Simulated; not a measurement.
# In16SO23: results and run times by method

The system is a supercell of composition In16SO23 with a charge of +1 per cell. A run at the HSE06 level (40 atoms, 1×1×1 shifted k mesh) finished in 6.3 min, on 8 threads of an Arm Neoverse N1, building on an earlier run. Every run below took under ten minutes.

Cell: 40 atoms, edges of 8.910 Å, angles of 109.5°, 13.61 Å³ per atom. Single points with forces, run with an electronic-structure code. Settings: a 1×1×1 shifted k mesh; spin-polarised; total moment held. Hardware for each run: 8 threads of an Arm Neoverse N1.

| Method | Basis | Gap (eV) | Largest force (eV/Å) | Net moment (μB) | Wall time | Notes |
| --- | --- | --- | --- | --- | --- | --- |
| LDA | PAW (an earlier set), 420 eV | 0.42 | 0.274 | 1.00 | 18 s |  |
| PBE | PAW (an earlier set), 550 eV | 0.54 | 0.023 | 1.00 | 27 s |  |
| r²SCAN | PAW (an earlier set), 500 eV | 0.79 | 0.170 | 1.00 | 33 s |  |
| HSE06 | PAW (an earlier set), 420 eV | 1.62 | 0.303 | 1.00 | 6.3 min | started from an earlier run; also populations, field gradients and analysis of states |

No ratio to PBE is drawn for r²SCAN or HSE06, since the runs differ in settings. From LDA to HSE06 the gap goes from 0.42 to 1.62 eV. At one k point in this cell, the results of HSE06 may be off.

The HSE06 run was launched with `dft run input.yaml --threads 8 --pin off --max-ram 19783MiB --backend cpu --events-out ev --progress --plain --runs-dir out`.

Each time is the wall time of a single run on a host shared with other jobs, which makes it rough. The program was a development build of December 2026, and later builds may differ in speed. With spin, its times can include a search for a lower state. Gaps lie between the cell's highest filled and lowest empty level on the k mesh. The 1×1×1 mesh is coarse, and a denser one would cost more. The results hold for the settings shown, and need not be converged.
